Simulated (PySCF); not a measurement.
# What BLYP and CAM-B3LYP cost for GdN4

GdN4 has 5 atoms, and is taken here with a charge of +3 and with spin multiplicity 1. A run at the CAM-B3LYP level (89 basis functions) needed 4.2 s in PySCF, on 2 threads of an Arm Neoverse V2, building on an earlier run. Every run below took under ten seconds.

Neighbour distances: Gd–N 2.48 Å, N–N 1.11 Å. Single points with forces, computed with PySCF 2.14.0. Settings: Gd lcecp-1-SVP with ECP53, N def2-SVP (89 functions); density fitting; 7 f electrons in the core, outside the multiplicity; started from an earlier run. Hardware for each run: 2 threads of an Arm Neoverse V2.
- BLYP: 3.2 s; energy −253.39446 hartree, HOMO–LUMO gap 3.64 eV
- revPBE: 3.1 s; energy −253.43711 hartree, HOMO–LUMO gap 3.74 eV
- TPSS: 5.0 s; energy −253.49004 hartree, HOMO–LUMO gap 4.17 eV
- CAM-B3LYP: 4.2 s; energy −253.31532 hartree, HOMO–LUMO gap 9.35 eV

No ratio to BLYP is drawn for TPSS or CAM-B3LYP, because of a start from an earlier run.

The CAM-B3LYP run was launched with `OMP_NUM_THREADS=2 python run.py`.

Times are wall-clock times, each measured once on a shared host, where other jobs can slow it. Results belong to these settings; their convergence is not shown here.
